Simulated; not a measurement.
Timings for C3H7NSe: PBE, CCSD(T) and more

C3H7NSe (SMILES C=C([SeH])CN) has 12 atoms, and is taken here as neutral and with spin multiplicity 1. A run at the CCSD(T)/def2-TZVPP level (270 basis functions) needed 7.2 min, on 4 threads of an Arm Neoverse V1. Every run below took under ten minutes.

Neighbour distances include: C–Se 1.91 Å, C–N 1.45 Å, C–C 1.33 to 1.50 Å, Se–H 1.47 Å. Single points, run with an electronic-structure code. Each run used 4 threads of an Arm Neoverse V1.

Method     Basis                       Energy (hartree)  Correlation energy (hartree)  HOMO–LUMO gap (eV)  Dipole (D)  Wall time  Notes
PBE-D4     def2-TZVPP (270 functions)  −2574.29585       –                             4.08                2.64        3.7 s      also forces
r²SCAN-D4  def2-TZVPP (270 functions)  −2574.76054       –                             4.53                2.73        7.5 s      also forces
PBE0-D4    def2-TZVPP (270 functions)  −2574.38942       –                             6.10                –           4.7 s
ωB97M-V    def2-TZVPP (270 functions)  −2574.65492       –                             10.17               2.63        18 s       also forces
ωB97X-V    def2-TZVPP (270 functions)  −2574.60046       –                             10.49               –           12 s
B2PLYP     def2-TZVPP (270 functions)  −2574.34030       –                             –                   –           9.5 s      13 frozen orbitals
MP2        def2-QZVPP (527 functions)  −2573.40042       −1.34191                      –                   –           46 s       13 frozen orbitals
CCSD(T)    def2-TZVPP (270 functions)  −2573.07480       −1.07158                      –                   –           7.2 min    13 frozen orbitals

With matching settings and hardware, r²SCAN-D4/def2-TZVPP took about 2.0 times as long as PBE-D4/def2-TZVPP, and ωB97M-V/def2-TZVPP about 4.8 times. No ratio to PBE-D4/def2-TZVPP is drawn for the other higher levels, since the runs differ in settings.

The CCSD(T)/def2-TZVPP run was launched with:
    dft run in.yaml --threads 4 --pin off --events-out ev --progress --plain --max-ram 10444MiB

Times are wall-clock times, each measured once on a shared host, where other jobs can slow it. The times of the program are those of a development build of December 2026. Unless noted, its times include a search for a lower state from other starts. Results belong to these settings; their convergence is not shown here.
